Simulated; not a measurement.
C5H4N2OSe: results and run times by method

C5H4N2OSe (SMILES C#Cc1nc(OC)n[se]1) has 13 atoms, and is taken here as neutral and with spin multiplicity 1. A run at the r²SCAN-D4/def2-SVP level (164 basis functions) took 2.1 s, on 4 threads of an Arm Neoverse V2. Every run below took under ten seconds.

Neighbour distances include: N–Se 1.77 Å, C–Se 1.90 Å, C–O 1.32 to 1.42 Å, C–N 1.30 to 1.35 Å. Single points, run with an electronic-structure code. Each one ran with 4 threads of an Arm Neoverse V2.

Method     Basis                     Energy (hartree)  Wall time  Notes
r²SCAN-D4  def2-SVP (164 functions)  −2778.33865       2.1 s      no search from other starts
HF         STO-3G (62 functions)     −2744.10877       0.32 s

No ratio is drawn from the two times, since the runs differ in settings.

The r²SCAN-D4/def2-SVP run was launched with:
    dft run input.yaml --threads 4 --pin off --max-ram 7830MiB --events-out events.jsonl --progress --plain --runs-dir runs

Each time is the wall time of a single run on a host shared with other jobs, which makes it rough. The times of the program are those of a development build of December 2026. Unless noted, its times include a search for a lower state from other starts. The results hold for the settings shown, and need not be converged.
